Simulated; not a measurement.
# What PBE and RPA@PBE cost for Nb2O5

Nb2O5 has 7 atoms, and is taken here with a charge of −1 and with spin multiplicity 2. A run at the RPA@PBE/def2-TZVPD level (280 basis functions) needed 22 s, on 4 threads of an Arm Neoverse V2, building on an earlier run.

Neighbour distances: Nb–Nb 2.92 Å, Nb–O 1.92 to 1.99 Å, O–O 1.43 to 1.45 Å. Single points, computed with an electronic-structure code. Settings: unrestricted; no search from other starts. Hardware for each run: 4 threads of an Arm Neoverse V2.

| Method | Basis | Energy (hartree) | Correlation energy (hartree) | Wall time | Notes |
| --- | --- | --- | --- | --- | --- |
| PBE-D4 | def2-TZVPD (280 functions) | −489.98646 | – | 9.5 s | core potential; started from an earlier run; also forces |
| r²SCAN-D4 | def2-TZVPD (280 functions) | −490.17512 | – | 39 s | core potential; started from an earlier run |
| HF | STO-3G (79 functions) | −7801.22881 | – | 4.3 s |  |
| B3LYP-D4 | def2-TZVPD (280 functions) | −490.31667 | – | 32 s | core potential; started from an earlier run |
| CAM-B3LYP-D4 | def2-TZVPD (280 functions) | −490.06042 | – | 57 s | core potential; started from an earlier run |
| PBE0-D4 | def2-TZVPD (280 functions) | −489.85153 | – | 32 s | core potential; started from an earlier run |
| B2PLYP | def2-TZVPD (280 functions) | −489.83429 | – | 27 s | 5 frozen orbitals; core potential; started from an earlier run |
| MP2 | def2-TZVPD (280 functions) | −489.11216 | −1.90970 | 19 s | 5 frozen orbitals; core potential; started from an earlier run |
| RPA@PBE | def2-TZVPD (280 functions) | −489.88951 | −2.89368 | 22 s | 5 frozen orbitals; core potential; started from an earlier run |

No ratio to PBE-D4/def2-TZVPD is drawn for the higher levels, since the runs differ in settings. The highest filled level lies above zero in at least one run, where the extra charge is then held only by the finite basis. ⟨S²⟩ of the unrestricted determinant reaches 2.42, against 0.75 for a pure spin state.

The RPA@PBE/def2-TZVPD run was launched with `dft run in.yaml --threads 4 --pin off --events-out ev --progress --plain --max-ram 4787MiB`.

Times are wall-clock times, each measured once on a host shared with other jobs, which makes it rough. The times of the program are those of a development build of December 2026. The results hold for the settings shown, and need not be converged.
